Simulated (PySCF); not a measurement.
# C6H5FN2 at 3 levels of theory: results, times and hardware

C6H5FN2 (SMILES CCC(C#N)=C(F)C#N) has 14 atoms, and is taken here as neutral and with spin multiplicity 1. An NMR calculation at the PBE0/pcSseg-1 level (178 basis functions) needed 28 s in PySCF, on 1 thread of an Arm Neoverse V1. Every run below took under a minute.

Neighbour distances: C–F 1.34 Å, C–N 1.15 Å, C–C 1.35 to 1.53 Å, C–H 1.09 Å. NMR calculations, computed with PySCF 2.14.0 (with in-house routines). Settings: density fitting. Hardware for each run: 1 thread of an Arm Neoverse V1.
- PW91 (pcSseg-1, 178 functions; also field gradients and a triplet excitation): 38 s; mean C shielding 89.4 ppm, mean H shielding 29.84 ppm, HOMO–LUMO gap 3.63 eV
- B97-2 (6-311G**, 192 functions): 23 s; mean C shielding 99.9 ppm, mean H shielding 30.37 ppm, HOMO–LUMO gap 5.29 eV
- PBE0 (pcSseg-1, 178 functions; also field gradients and fields on a grid): 28 s; mean C shielding 94.5 ppm, mean H shielding 29.91 ppm, HOMO–LUMO gap 5.59 eV

No ratio to PW91/pcSseg-1 is drawn for B97-2/6-311G** or PBE0/pcSseg-1, since the runs differ in settings.

Times are wall-clock times, each measured once on a host shared with other jobs, which makes it rough. The results hold for the settings shown, and need not be converged.
